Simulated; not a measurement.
# How long does r²SCAN take for CH3AlBrNO?

CH3AlBrNO (SMILES [NH2][Al]([Br])[CH]=O) has 8 atoms, and is taken here as neutral and with spin multiplicity 1. A geometry optimisation at the r²SCAN-D4/def2-SVP level (107 basis functions) needed 2.0 min, on 1 thread of an Intel Xeon at 2.5 GHz (Skylake/Cascade Lake). Every run below took under five minutes.

Neighbour distances at the start include: Al–Br 2.28 Å, Al–N 1.77 Å, Al–C 2.03 Å, C–O 1.22 Å. Geometry optimisations, run with an electronic-structure code. Settings: def2-SVP (107 functions). Each one ran with 1 thread of an Intel Xeon at 2.5 GHz (Skylake/Cascade Lake).

| Method | Energy (hartree) | Dipole (D) | Wall time |
| --- | --- | --- | --- |
| PBE-D4 | −2985.32819 | 1.14 | 56 s |
| r²SCAN-D4 | −2985.91570 | 1.06 | 2.0 min |

No ratio is drawn from the two times, because of possibly different numbers of steps.

The r²SCAN-D4 run was launched with `dft run input.yaml --threads 1 --pin off --max-ram 2560MiB --backend cpu --events-out ev --progress --plain --runs-dir out`.

Times are wall-clock times, each measured once on a shared host, where other jobs can slow it. The program was a development build of December 2026, and later builds may differ in speed. Unless noted, its times include a search for a lower state from other starts. Results belong to these settings; their convergence is not shown here.
